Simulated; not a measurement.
# MnSi17N24: results and run times by method

The system is a supercell of composition MnSi17N24 with a charge of +3 per cell. A run at the HSE06 level (42 atoms, 1×1×1 shifted k mesh) needed 1.7 min, on 7 threads of an Arm Neoverse V2.

Starting cell: 42 atoms, edges of 7.625, 7.625 and 8.731 Å, angles of 90°, 90° and 120°, 10.47 Å³ per atom. Relaxation of the atoms, computed with an electronic-structure code. Further output: populations. Settings: plane waves to 420 eV with PAW; a 1×1×1 shifted k mesh; no spin polarisation; symmetry off. PBEsol took 20 s on 7 threads of an Arm Neoverse V2. Result: gap 0.07 eV.

Cell: 42 atoms, edges of 7.625, 7.625 and 8.731 Å, angles of 90°, 90° and 120°, 10.47 Å³ per atom. Its atoms' positions may differ from those above. Single point with forces, populations and analysis of states, computed with an electronic-structure code. Settings: plane waves to 420 eV with PAW; a 1×1×1 shifted k mesh; no spin polarisation; symmetry off. HSE06 took 1.7 min on 7 threads of an Arm Neoverse V2. Result: gap 0.49 eV, largest force 0.821 eV/Å.

The forces show that the atoms are well away from equilibrium.

The HSE06 run was launched with `dft run in.yaml --threads 7 --pin off --max-ram 13300MiB --runs-dir r --events-out ev --progress --plain`.

Each time is the wall time of a single run on a shared host, where other jobs can slow it. The program was a development build of December 2026, and later builds may differ in speed. Gaps lie between the cell's highest filled and lowest empty level on the k mesh. The 1×1×1 mesh is coarse, and a denser one would cost more. Results belong to these settings; their convergence is not shown here.
